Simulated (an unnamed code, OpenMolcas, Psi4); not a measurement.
C2H3F3: results and run times by method

C2H3F3 (SMILES FCC(F)F) has 8 atoms, and is taken here as neutral and with spin multiplicity 3, which need not be its ground state. A run at the CCSD(T)/def2-SVP level (85 basis functions) took 4.9 min in the unnamed code, on 1 thread of an Arm Neoverse V1.

Neighbour distances: C–F 1.35 to 1.37 Å, C–C 1.51 Å, C–H 1.09 Å. Single points, computed with the unnamed code. Settings: def2-SVP (85 functions); unrestricted. Each one ran with 1 thread of an Arm Neoverse V1.

Method    Energy (hartree)  Correlation energy (hartree)  Wall time  Notes
PBE       −376.55479        –                             16 s
revPBE    −376.81191        –                             16 s
r²SCAN    −376.74752        –                             37 s
HF        −375.10302        –                             16 s
B3LYP     −376.91063        –                             23 s
PBE0      −376.53471        –                             25 s
ωB97M-V   −376.77993        –                             4.2 min
PBE-QIDH  −376.36381        –                             52 s       5 frozen orbitals
MP2       −375.90307        −0.80005                      41 s       5 frozen orbitals
RPA@PBE0  −376.24313        −1.19567                      36 s       5 frozen orbitals
CCSD(T)   −375.96923        −0.86621                      4.9 min    5 frozen orbitals

No ratio to PBE is drawn for the higher levels, because of different settings or searches for a lower state. MP2 gives 92 % of the correlation energy of CCSD(T).

The geometry is the same as above. Single points, computed with Psi4 1.11. Settings: def2-SVP (85 functions); unrestricted.

Method      Energy (hartree)  Dipole (D)  Notes
revPBE      −376.81191        0.65
M06-L       −376.86304        0.81
HSE06       −376.56790        0.83        also forces
DSD-PBEP86  −376.22544        –           5 frozen orbitals; density fitting for correlation

The geometry is the same as above. Single points, computed with OpenMolcas 26.06. Settings: def2-SVP (85 functions); unrestricted. Each one ran with 1 thread of an Arm Neoverse V1.

Method  Energy (hartree)  Dipole (D)
PBE     −376.55479        0.66
r²SCAN  −376.74751        0.76
HF      −375.09906        3.06
B3LYP   −376.91063        0.79

The CCSD(T) run was launched with:
    dft run run.yaml --threads 1 --pin off --max-ram 3480MiB --events-out events.jsonl --progress --plain --runs-dir runs

Each time is the wall time of a single run on a host shared with other jobs, which makes it rough. The times of the unnamed code are those of a development build of December 2026. Unless noted, its times include a search for a lower state from other starts. The results hold for the settings shown, and need not be converged.
